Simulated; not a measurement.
# What r²SCAN and CCSD(T) cost for Si2PH5O

Si2PH5O has 9 atoms, and is taken here as neutral and with spin multiplicity 1. A run at the CCSD(T)/def2-SVP level (93 basis functions) took 6.9 s, on 2 threads of an AMD EPYC (Zen 3).

Neighbour distances include: Si–P 2.30 Å, Si–Si 2.64 Å, Si–O 1.70 Å, P–H 1.43 Å. Single points, run with an electronic-structure code. Each one ran with 2 threads of an AMD EPYC (Zen 3).

| Method | Basis | Energy (hartree) | Correlation energy (hartree) | HOMO–LUMO gap (eV) | Dipole (D) | Wall time | Notes |
| --- | --- | --- | --- | --- | --- | --- | --- |
| PBE0 | def2-TZVPD (214 functions) | −998.26052 | – | 6.44 | 0.48 | 12 s | also forces |
| MP2 | def2-TZVPP (227 functions) | −997.15997 | −0.62800 | – | – | 10 s | 16 frozen orbitals |
| CCSD(T) | def2-SVP (93 functions) | −996.65902 | −0.55813 | – | – | 6.9 s | 16 frozen orbitals |

No ratio to PBE0/def2-TZVPD is drawn for MP2/def2-TZVPP or CCSD(T)/def2-SVP, since the runs differ in settings.

Another geometry was used too. Neighbour distances include: Si–P 2.27 Å, Si–Si 2.66 Å, Si–O 1.65 Å, P–H 1.38 Å. Single point, run with an electronic-structure code. Settings: def2-SVP (93 functions); no search from other starts. r²SCAN-D4 took 2.7 s on 2 threads of an AMD EPYC (Zen 3). Result: energy −998.16739 hartree.

The CCSD(T)/def2-SVP run was launched with `dft run input.yaml --threads 2 --pin off --max-ram 4350MiB --events-out events.jsonl --progress --plain --runs-dir runs`.

Times are wall-clock times, each measured once on a shared host, where other jobs can slow it. The times of the program are those of a development build of December 2026. Unless noted, its times include a search for a lower state from other starts. The results hold for the settings shown, and need not be converged.
